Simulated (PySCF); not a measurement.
# How long does PBE0 take for CH7OSi2?

CH7OSi2 (SMILES C[SiH2][O+]=[SiH2]) has 11 atoms, and is taken here with a charge of +1 and with spin multiplicity 1. A run at the PBE0-D3(BJ)/def2-TZVP level (178 basis functions) needed 8.6 s in PySCF, on 1 thread of an Arm Neoverse N1. Every run below took under ten seconds.

Neighbour distances: Si–O 1.54 to 1.80 Å, Si–C 1.89 Å, Si–H 1.45 to 1.46 Å, C–H 1.09 Å. Single points, run with PySCF 2.14.0 (with in-house routines). Settings: density fitting. Each run used 1 thread of an Arm Neoverse N1.
- B3LYP-D3(BJ) (cc-pVDZ, 99 functions): 4.0 s; energy −696.34421 hartree, HOMO–LUMO gap 5.21 eV
- PBE0-D3(BJ) (def2-TZVP, 178 functions): 8.6 s; energy −695.99851 hartree, HOMO–LUMO gap 5.63 eV

No cost ratio is given, since the runs differ in settings.

Each time is the wall time of a single run on a host shared with other jobs, which makes it rough. The results hold for the settings shown, and need not be converged.
